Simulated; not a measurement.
# How long does CCSD(T) take for CH5ClO?

CH5ClO (SMILES CO.Cl) has 8 atoms, and is taken here as neutral and with spin multiplicity 1. A run at the CCSD(T)/def2-TZVPPD level (213 basis functions) finished in 37 s, on 4 threads of an Arm Neoverse V1. Every run below took under a minute.

Neighbour distances: C–O 1.42 Å, Cl–H 1.31 Å, O–H 0.96 Å, C–H 1.09 Å. No bond of normal length joins HCl and CH4O, which come within 1.73 Å. Single points, computed with an electronic-structure code. Each run used 4 threads of an Arm Neoverse V1.

| Method | Basis | Energy (hartree) | Correlation energy (hartree) | HOMO–LUMO gap (eV) | Wall time | Notes |
| --- | --- | --- | --- | --- | --- | --- |
| PBE-D4 | def2-TZVPPD (213 functions) | −576.27748 | – | – | 1.2 s |  |
| revPBE-D4 | def2-TZVPPD (213 functions) | −576.49452 | – | – | 1.1 s |  |
| B97M-V | def2-TZVPPD (213 functions) | −576.45681 | – | – | 4.7 s |  |
| r²SCAN-D4 | def2-TZVPPD (213 functions) | −576.50653 | – | – | 2.4 s |  |
| HF | STO-3G (24 functions) | −568.70061 | – | – | 0.10 s |  |
| B3LYP-D4 | def2-TZVPPD (213 functions) | −576.63193 | – | – | 1.9 s |  |
| PBE0-D4 | def2-TZVPPD (213 functions) | −576.32115 | – | 8.39 | 1.6 s |  |
| ωB97M-V | def2-TZVPPD (213 functions) | −576.52136 | – | – | 4.5 s |  |
| B2PLYP | def2-TZVPPD (213 functions) | −576.38388 | – | – | 2.8 s | 7 frozen orbitals |
| MP2 | def2-QZVPPD (373 functions) | −575.90738 | −0.69012 | – | 8.5 s | 7 frozen orbitals |
| CCSD(T) | def2-TZVPPD (213 functions) | −575.90259 | −0.70270 | – | 37 s | 7 frozen orbitals |

At the same numerical settings on the same kind of machine, ωB97M-V/def2-TZVPPD took about 3.7 times as long as PBE-D4/def2-TZVPPD, B2PLYP/def2-TZVPPD about 2.3 times and CCSD(T)/def2-TZVPPD about 30 times. No ratio to PBE-D4/def2-TZVPPD is drawn for MP2/def2-QZVPPD, since the runs differ in settings.

The CCSD(T)/def2-TZVPPD run was launched with `dft run in.yaml --threads 4 --pin off --events-out ev --progress --plain --max-ram 9574MiB`.

Each time is the wall time of a single run on a shared host, where other jobs can slow it. The program was a development build of December 2026, and later builds may differ in speed. Unless noted, its times include a search for a lower state from other starts. Results belong to these settings; their convergence is not shown here.
